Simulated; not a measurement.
# Timings for C6H4N3: PBE, CCSD(T) and more

C6H4N3 has 13 atoms, and is taken here as neutral and with spin multiplicity 2. A run at the CCSD(T)/def2-SVP level (146 basis functions) finished in 88 s, on 8 threads of an Arm Neoverse V2. Every run below took under five minutes.

Neighbour distances include: N–N 1.28 to 1.35 Å, C–N 1.37 to 1.38 Å, C–C 1.37 to 1.43 Å, N–H 1.01 Å. Single points, computed with an electronic-structure code. Settings: def2-SVP (146 functions); unrestricted. Hardware for each run: 8 threads of an Arm Neoverse V2.

| Method | Energy (hartree) | Correlation energy (hartree) | Wall time | Notes |
| --- | --- | --- | --- | --- |
| PBE | −394.43964 | – | 1.4 s |  |
| SVWN5 | −391.51570 | – | 1.0 s |  |
| r²SCAN | −394.68104 | – | 3.6 s |  |
| HF | −392.48058 | – | 2.1 s |  |
| B3LYP | −394.89061 | – | 2.0 s |  |
| PBE0-D4 | −394.46005 | – | 2.3 s |  |
| ωB97M-V | −394.75636 | – | 7.5 s |  |
| B2PLYP | −394.48696 | – | 4.2 s | 9 frozen orbitals |
| MP2 | −393.63812 | −1.15754 | 3.0 s | 9 frozen orbitals |
| RPA@PBE | −394.26536 | −1.87471 | 3.6 s | 9 frozen orbitals |
| CCSD(T) | −393.78207 | −1.30149 | 88 s | 9 frozen orbitals |

No ratio to PBE is drawn for the higher levels, because of different settings or searches for a lower state. ⟨S²⟩ of the unrestricted determinant reaches 1.64, against 0.75 for a pure spin state. MP2 gives 89 % of the correlation energy of CCSD(T). The T1 diagnostic reaches 0.049, so coupled cluster is less dependable here than usual.

The CCSD(T) run was launched with `dft run run.yaml --threads 8 --pin off --max-ram 17400MiB --events-out events.jsonl --progress --plain --runs-dir runs`.

Each time is the wall time of a single run on a host shared with other jobs, which makes it rough. The times of the program are those of a development build of December 2026. Unless noted, its times include a search for a lower state from other starts. Results belong to these settings; their convergence is not shown here.
